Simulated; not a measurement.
# What HF and r²SCAN cost for B2PH5F2

B2PH5F2 (SMILES B[BH2-][PH+](F)F) has 10 atoms, and is taken here as neutral and with spin multiplicity 1. A run at the r²SCAN-D4/def2-SVP level (99 basis functions) needed 3.3 s, on 2 threads of an AMD EPYC (Zen 3).

Neighbour distances include: P–F 1.60 to 1.61 Å, B–P 1.89 Å, B–B 1.67 Å, P–H 1.40 Å. Single points, computed with an electronic-structure code. Hardware for each run: 2 threads of an AMD EPYC (Zen 3).
- r²SCAN-D4 (def2-SVP, 99 functions; no search from other starts): 3.3 s; energy −593.28208 hartree
- HF (STO-3G, 34 functions): 0.41 s; energy −584.57508 hartree

No cost ratio is given, since the runs differ in settings.

The r²SCAN-D4/def2-SVP run was launched with `dft run input.yaml --threads 2 --pin off --max-ram 4350MiB --events-out events.jsonl --progress --plain --runs-dir runs`.

Times are wall-clock times, each measured once on a host shared with other jobs, which makes it rough. The times of the program are those of a development build of December 2026. Unless noted, its times include a search for a lower state from other starts. The results hold for the settings shown, and need not be converged.
